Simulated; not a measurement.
# Ga2BSiH2F at 2 levels of theory: results, times and hardware

Ga2BSiH2F (SMILES F[B]1[SiH]2[GaH][Ga]12) has 7 atoms, and is taken here as neutral and with spin multiplicity 3, which need not be its ground state. A run at the PBE0/def2-TZVPD level (246 basis functions) took 50 s, on 2 threads of an Intel Xeon Platinum 8259CL (Cascade Lake). Every run below took under a minute.

Neighbour distances include: Ga–Ga 2.39 Å, Ga–Si 2.34 to 2.66 Å, Ga–B 2.06 Å, B–Si 1.95 Å. Single point, run with an electronic-structure code. Settings: def2-TZVPD (246 functions); unrestricted. PBE0 took 50 s on 2 threads of an Intel Xeon Platinum 8259CL (Cascade Lake). Result: energy −4264.35652 hartree.

Another geometry was used too. Neighbour distances include: Ga–Ga 2.38 Å, Ga–Si 2.34 to 2.63 Å, Ga–B 2.06 Å, B–Si 1.95 Å. Single point, computed with an electronic-structure code. Settings: def2-SVP (120 functions); unrestricted; no search from other starts. r²SCAN-D4 took 7.5 s on 2 threads of an Intel Xeon Platinum 8259CL (Cascade Lake). Result: energy −4264.27461 hartree.

The PBE0/def2-TZVPD run was launched with `dft run input.yaml --threads 2 --pin off --max-ram 4350MiB --events-out events.jsonl --progress --plain --runs-dir runs`.

Each time is the wall time of a single run on a shared host, where other jobs can slow it. The times of the program are those of a development build of December 2026. Unless noted, its times include a search for a lower state from other starts. The results hold for the settings shown, and need not be converged.
